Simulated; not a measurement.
# The cost of calculations on C2H6B2FLi

C2H6B2FLi has 12 atoms, and is taken here as neutral and with spin multiplicity 1. A run at the r²SCAN-D4/def2-SVP level (109 basis functions) took 1.8 s, on 2 threads of an Intel Xeon at 2.7 GHz. Every run below took under ten seconds.

Neighbour distances include: B–F 1.56 Å, C–C 1.55 Å, Li–F 1.68 Å, B–C 1.58 to 1.82 Å. Single points, computed with an electronic-structure code. Hardware for each run: 2 threads of an Intel Xeon at 2.7 GHz.

| Method | Basis | Energy (hartree) | Wall time | Notes |
| --- | --- | --- | --- | --- |
| r²SCAN-D4 | def2-SVP (109 functions) | −236.62304 | 1.8 s | no search from other starts |
| HF | STO-3G (36 functions) | −232.45416 | 0.25 s |  |

No cost ratio is given, since the runs differ in settings.

The r²SCAN-D4/def2-SVP run was launched with `dft run input.yaml --threads 2 --pin off --max-ram 4350MiB --events-out events.jsonl --progress --plain --runs-dir runs`.

Times are wall-clock times, each measured once on a shared host, where other jobs can slow it. The times of the program are those of a development build of December 2026. Unless noted, its times include a search for a lower state from other starts. The results hold for the settings shown, and need not be converged.
